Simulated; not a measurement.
# Timings for N2Se: r²SCAN, CCSD(T) and more

N2Se (SMILES N#[N+][Se-]) has 3 atoms, and is taken here as neutral and with spin multiplicity 1. A run at the CCSD(T)/def2-TZVPP level (110 basis functions) needed 6.9 s, on 1 thread of an Arm Neoverse V2.

Neighbour distances: N–Se 1.75 Å, N–N 1.12 Å. Single points, computed with an electronic-structure code. Hardware for each run: 1 thread of an Arm Neoverse V2.

| Method | Basis | Energy (hartree) | Correlation energy (hartree) | HOMO–LUMO gap (eV) | Dipole (D) | Wall time | Notes |
| --- | --- | --- | --- | --- | --- | --- | --- |
| PBE0 | def2-TZVPD (131 functions) | −2510.66949 | – | 5.92 | 0.21 | 3.0 s | also forces |
| CCSD(T) | def2-TZVPP (110 functions) | −2509.43843 | −0.68477 | – | – | 6.9 s | 11 frozen orbitals |

No ratio is drawn from the two times, since the runs differ in settings.

Another geometry was used too. Neighbour distances: N–Se 1.63 Å, N–N 1.13 Å. Single point, computed with an electronic-structure code. Settings: def2-SVP (60 functions); no search from other starts. r²SCAN-D4 took 1.1 s on 1 thread of an Arm Neoverse V2. Result: energy −2510.58600 hartree, HOMO–LUMO gap 4.64 eV.

The CCSD(T)/def2-TZVPP run was launched with `dft run input.yaml --threads 1 --pin off --max-ram 2610MiB --events-out events.jsonl --progress --plain --runs-dir runs`.

Each time is the wall time of a single run on a host shared with other jobs, which makes it rough. The program was a development build of December 2026, and later builds may differ in speed. Unless noted, its times include a search for a lower state from other starts. Results belong to these settings; their convergence is not shown here.
